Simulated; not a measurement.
# InGaNH3S: results and run times by method

InGaNH3S has 7 atoms, and is taken here as neutral and with spin multiplicity 1. A run at the CCSD(T)/def2-SVP level (105 basis functions) took 6.6 s, on 2 threads of an Intel Xeon 6975P-C (Granite Rapids).

Neighbour distances include: In–N 2.17 Å, Ga–S 2.28 Å, Ga–N 1.80 Å, Ga–H 1.55 Å. Single points, run with an electronic-structure code. Settings: core potential. Each run used 2 threads of an Intel Xeon 6975P-C (Granite Rapids).
- PBE0 (def2-TZVPD, 220 functions; also forces): 6.3 s; energy −2569.39831 hartree, HOMO–LUMO gap 5.04 eV, dipole 1.35 D
- MP2 (def2-TZVPP, 213 functions; 19 frozen orbitals): 5.1 s; energy −2567.19675 hartree, correlation energy −0.89802 hartree
- CCSD(T) (def2-SVP, 105 functions; 19 frozen orbitals): 6.6 s; energy −2566.47808 hartree, correlation energy −0.63801 hartree

No ratio to PBE0/def2-TZVPD is drawn for MP2/def2-TZVPP or CCSD(T)/def2-SVP, since the runs differ in settings.

Another geometry was used too. Neighbour distances include: In–N 2.19 Å, Ga–S 2.22 Å, Ga–N 1.82 Å, Ga–H 1.57 Å. Single point, run with an electronic-structure code. Settings: def2-SVP (105 functions); no search from other starts; core potential. r²SCAN-D4 took 1.0 s on 2 threads of an Intel Xeon 6975P-C (Granite Rapids). Result: energy −2569.40467 hartree, HOMO–LUMO gap 3.52 eV.

The CCSD(T)/def2-SVP run was launched with `dft run input.yaml --threads 2 --pin off --max-ram 4350MiB --events-out events.jsonl --progress --plain --runs-dir runs`.

Times are wall-clock times, each measured once on a shared host, where other jobs can slow it. The times of the program are those of a development build of December 2026. Unless noted, its times include a search for a lower state from other starts. Results belong to these settings; their convergence is not shown here.
